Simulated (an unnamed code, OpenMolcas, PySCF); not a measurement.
# AlH2Cl: results and run times by method

AlH2Cl has 4 atoms, and is taken here with a charge of +1 and with spin multiplicity 2.

Neighbour distances: Al–Cl 2.01 Å, Al–H 1.54 Å. Single points, run with the unnamed code. Settings: STO-3G (20 functions); unrestricted. Hardware for each run: 1 thread of an Arm Neoverse V1.

| Method | Energy (hartree) | Correlation energy (hartree) | Wall time | Notes |
| --- | --- | --- | --- | --- |
| PBE | −695.27072 | – | 1.8 s |  |
| SVWN5 | −692.99885 | – | 1.0 s |  |
| r²SCAN | −695.59109 | – | 4.5 s |  |
| HF | −694.49653 | – | 0.40 s |  |
| B3LYP | −695.62462 | – | 1.8 s |  |
| HSE06 | −695.35831 | – | 2.2 s |  |
| PBE0 | −695.37097 | – | 1.7 s |  |
| B2PLYP | −695.32383 | – | 2.5 s | 10 frozen orbitals |
| MP2 | −694.53367 | −0.03713 | 0.42 s | 10 frozen orbitals |
| RPA@PBE | −694.61052 | −0.12972 | 2.5 s | 10 frozen orbitals |
| full CI | −694.56092 | – | 1.6 s | 10 frozen orbitals |

No ratio to PBE is drawn for the higher levels, because of searches for a lower state.

The geometry is the same as above. Single points, run with OpenMolcas 26.06. Settings: STO-3G (20 functions). Hardware for each run: 1 thread of an Arm Neoverse V2.

| Method | Energy (hartree) | Notes |
| --- | --- | --- |
| PBE | −695.27072 | unrestricted |
| r²SCAN | −695.59106 | unrestricted |
| HF | −694.49621 | unrestricted |
| B3LYP | −695.62462 | unrestricted |
| CCSD(T) | −694.55972 | 10 frozen orbitals; restricted open-shell |

Another geometry was used too. Neighbour distances: Al–Cl 2.02 Å, Al–H 1.67 Å. Single points, run with PySCF 2.14.0 (with in-house routines). Settings: ma-def2-TZVP (94 functions); unrestricted. Hardware for each run: 1 thread of an Arm Neoverse V2.

| Method | Energy (hartree) | Correlation energy (hartree) | Notes |
| --- | --- | --- | --- |
| HF | −702.28834 | – | density fitting |
| ωB97X-D3(BJ) | −703.53430 | – | density fitting |
| MP2 | −702.52817 | −0.23979 | 10 frozen orbitals |
| CCSD(T) | −702.57067 | −0.28229 | 10 frozen orbitals |

No ratio to HF is drawn for ωB97X-D3(BJ), MP2 or CCSD(T), because of different settings or a very short run. MP2 gives 85 % of the correlation energy of CCSD(T).

The CCSD(T)/STO-3G run was launched with `pymolcas run.input > run.log`.

Times are wall-clock times, each measured once on a host shared with other jobs, which makes it rough. The unnamed code was a development build of December 2026, and later builds may differ in speed. Unless noted, its times include a search for a lower state from other starts. The results hold for the settings shown, and need not be converged.
